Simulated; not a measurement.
# Timings for C5H7ClSi: HF and r²SCAN

C5H7ClSi (SMILES CC1=C(Cl)C=C[SiH2]1) has 14 atoms, and is taken here as neutral and with spin multiplicity 1. A run at the r²SCAN-D4/def2-SVP level (141 basis functions) needed 3.3 s, on 2 threads of an Intel Xeon Platinum 8259CL (Cascade Lake).

Neighbour distances include: C–Cl 1.73 Å, Si–C 1.88 to 1.90 Å, C–C 1.34 to 1.49 Å, Si–H 1.46 Å. Single points, run with an electronic-structure code. Each one ran with 2 threads of an Intel Xeon Platinum 8259CL (Cascade Lake).

| Method | Basis | Energy (hartree) | HOMO–LUMO gap (eV) | Wall time | Notes |
| --- | --- | --- | --- | --- | --- |
| r²SCAN-D4 | def2-SVP (141 functions) | −943.85432 | 3.35 | 3.3 s | no search from other starts |
| HF | STO-3G (50 functions) | −931.25278 | – | 0.51 s |  |

No ratio is drawn from the two times, since the runs differ in settings.

The r²SCAN-D4/def2-SVP run was launched with `dft run input.yaml --threads 2 --pin off --max-ram 5220MiB --events-out events.jsonl --progress --plain --runs-dir runs`.

Each time is the wall time of a single run on a shared host, where other jobs can slow it. The times of the program are those of a development build of December 2026. Unless noted, its times include a search for a lower state from other starts. Results belong to these settings; their convergence is not shown here.
